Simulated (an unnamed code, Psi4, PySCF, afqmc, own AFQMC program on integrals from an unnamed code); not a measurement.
# Timings for CH: PBE, full CI and more

CH has 2 atoms, and is taken here as neutral and with spin multiplicity 4, which need not be its ground state. A run at the full CI/cc-pVTZ level (44 basis functions) needed 69 s in the unnamed code, on 1 thread of an Arm Neoverse V1.

Neighbour distances: C–H 1.12 Å. Single points, computed with the unnamed code.

| Method | Basis | Energy (hartree) | Correlation energy (hartree) | Wall time | Hardware | Notes |
| --- | --- | --- | --- | --- | --- | --- |
| PBE | cc-pVTZ (44 functions) | −38.40594 | – | 0.30 s | 1 thread, Arm Neoverse V1 | unrestricted |
| r²SCAN | cc-pVTZ (44 functions) | −38.45134 | – | 0.72 s | 1 thread, Arm Neoverse V1 | unrestricted |
| HF | cc-pVTZ (44 functions) | −38.28759 | – | 0.09 s | 1 thread, Arm Neoverse V1 | unrestricted |
| B3LYP | cc-pVTZ (44 functions) | −38.46251 | – | 0.30 s | 1 thread, Arm Neoverse V1 | unrestricted |
| PBE0 | cc-pVTZ (44 functions) | −38.41672 | – | 0.30 s | 1 thread, Arm Neoverse V1 | unrestricted |
| ωB97M-V | cc-pVTZ (44 functions) | −38.44121 | – | 0.93 s | 1 thread, Arm Neoverse V1 | unrestricted |
| PBE-QIDH | cc-pVTZ (44 functions) | −38.41225 | – | 0.42 s | 1 thread, Arm Neoverse V1 | 1 frozen orbital; unrestricted |
| RPA@PBE | cc-pVTZ (44 functions) | −38.46008 | −0.17888 | 0.36 s | 1 thread, Arm Neoverse V1 | 1 frozen orbital; unrestricted |
| CCSD(T) | cc-pVTZ (44 functions) | −38.38470 | −0.09710 | 0.54 s | 1 thread, Arm Neoverse V1 | 1 frozen orbital; unrestricted |
| CCSD(T) | def2-QZVPP (87 functions) | −38.39189 | −0.10174 | 4.0 s | 1 thread, Arm Neoverse N1 | 1 frozen orbital; unrestricted |
| CCSDT | cc-pVTZ (44 functions) | −38.38510 | −0.09923 | 3.0 s | 1 thread, Arm Neoverse V1 | 1 frozen orbital; restricted open-shell |
| CCSDT(Q) | cc-pVTZ (44 functions) | −38.38519 | −0.09760 | 7.5 s | 1 thread, Arm Neoverse V1 | 1 frozen orbital; unrestricted |
| CCSDTQ | cc-pVTZ (44 functions) | −38.38520 | −0.09760 | 16 s | 1 × NVIDIA H100 + 1 thread, AMD EPYC 7R13 (Zen 3) | 1 frozen orbital; unrestricted |
| full CI | cc-pVTZ (44 functions) | −38.38512 | – | 69 s | 1 thread, Arm Neoverse V1 | 1 frozen orbital; restricted open-shell |

No ratio to PBE/cc-pVTZ is drawn for the higher levels, because of different hardware or settings or searches for a lower state. CCSDTQ/cc-pVTZ lies 0.50 millihartree below CCSD(T)/cc-pVTZ.

Neighbour distances: C–H 1.12 Å. Single points, computed with Psi4 1.11. Settings: def2-TZVPPD (54 functions); unrestricted. Hardware for each run: 1 thread of an Intel Xeon at 2.5 GHz (Skylake/Cascade Lake).

| Method | Energy (hartree) | Correlation energy (hartree) | Dipole (D) | Notes |
| --- | --- | --- | --- | --- |
| PBE | −38.40762 | – | 0.68 | also forces |
| r²SCAN | −38.45242 | – | 0.62 | also forces |
| HF | −38.28880 | – | 0.58 | also forces |
| HSE06 | −38.42242 | – | 0.67 |  |
| DSD-PBEP86 | −38.39373 | – | – | 1 frozen orbital; density fitting for correlation |
| MP2 | −38.36730 | −0.07850 | – | 1 frozen orbital |
| MP3 | −38.37998 | −0.09118 | – | 1 frozen orbital |
| CCSD(T) | −38.38583 | −0.09703 | – | 1 frozen orbital |

No ratio to PBE is drawn for the higher levels, since the runs differ in settings. MP2 gives 81 % of the correlation energy of CCSD(T). A busy host probably lengthened the run of CCSD(T).

Neighbour distances: C–H 1.12 Å. Single point, run with afqmc (an in-house AFQMC program). Settings: cc-pVTZ (44 functions); unrestricted; 5 correlated electrons; integrals made beforehand. AFQMC/CISD (phaseless, with the CISD trial state; statistical error 0.02 millihartree) on one NVIDIA H100 GPU and 2 threads of an AMD EPYC 7R13 (Zen 3). Result: energy −38.38509 hartree.

Neighbour distances: C–H 1.12 Å. Single points, run with PySCF 2.14.0. Settings: def2-SVP (19 functions); unrestricted. Each run used 1 thread of an Arm Neoverse V2.

| Method | Energy (hartree) | Correlation energy (hartree) | Dipole (D) | Notes |
| --- | --- | --- | --- | --- |
| PBE | −38.36452 | – | 0.72 |  |
| r²SCAN | −38.40995 | – | 0.65 |  |
| B3LYP | −38.42015 | – | 0.74 |  |
| B2PLYP | −38.37878 | – | – | 1 frozen orbital |
| MP2 | −38.30726 | −0.06022 | – | 1 frozen orbital |
| CISD | −38.32142 | −0.07438 | – | 1 frozen orbital |
| CCSD(T) | −38.32320 | −0.07616 | – | 1 frozen orbital |
| CCSDT | −38.32348 | −0.07644 | – | 1 frozen orbital |

No ratio to PBE is drawn for the higher levels, because of a very short run. CCSDT lies 0.28 millihartree below CCSD(T).

The full CI/cc-pVTZ run was launched with `dft run in.yaml --threads 1 --pin off --events-out ev --progress --plain --max-ram 2393MiB`.

Times are wall-clock times, each measured once on a host shared with other jobs, which makes it rough. Other jobs may have used the GPU too. The times of the unnamed code are those of a development build of December 2026. Unless noted, its times include a search for a lower state from other starts. Results belong to these settings; their convergence is not shown here.
